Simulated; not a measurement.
# What ωB97X-V and B3LYP5 cost for VNH2OClF

VNH2OClF has 7 atoms, and is taken here with a charge of +1 and with spin multiplicity 2. A run at the B3LYP5/aug-pcseg-2 level (315 basis functions) finished in 2.2 min, on 4 threads of an AMD EPYC 7571.

Neighbour distances include: V–Cl 2.16 Å, V–F 1.73 Å, V–O 1.54 Å, V–N 1.80 Å. Single point, computed with an electronic-structure code. Settings: aug-pcseg-2 (315 functions); unrestricted. B3LYP5 took 2.2 min on 4 threads of an AMD EPYC 7571. Result: energy −1634.95001 hartree.

Another geometry was used too. Neighbour distances include: V–Cl 2.19 Å, V–F 1.69 Å, V–O 1.76 Å, V–N 1.80 Å. The geometry need not be a minimum. Single point, computed with an electronic-structure code. Settings: def2-TZVPD (229 functions); unrestricted. ωB97X-V took 4.1 min on 4 threads of an AMD EPYC 7571. Result: energy −1634.75679 hartree.

⟨S²⟩ of the unrestricted determinant reaches 1.12, against 0.75 for a pure spin state.

The B3LYP5/aug-pcseg-2 run was launched with `dft run in.yaml --threads 4 --pin off --events-out ev --progress --plain --max-ram 10444MiB`.

Each time is the wall time of a single run on a shared host, where other jobs can slow it. The times of the program are those of a development build of December 2026. Unless noted, its times include a search for a lower state from other starts. The results hold for the settings shown, and need not be converged.
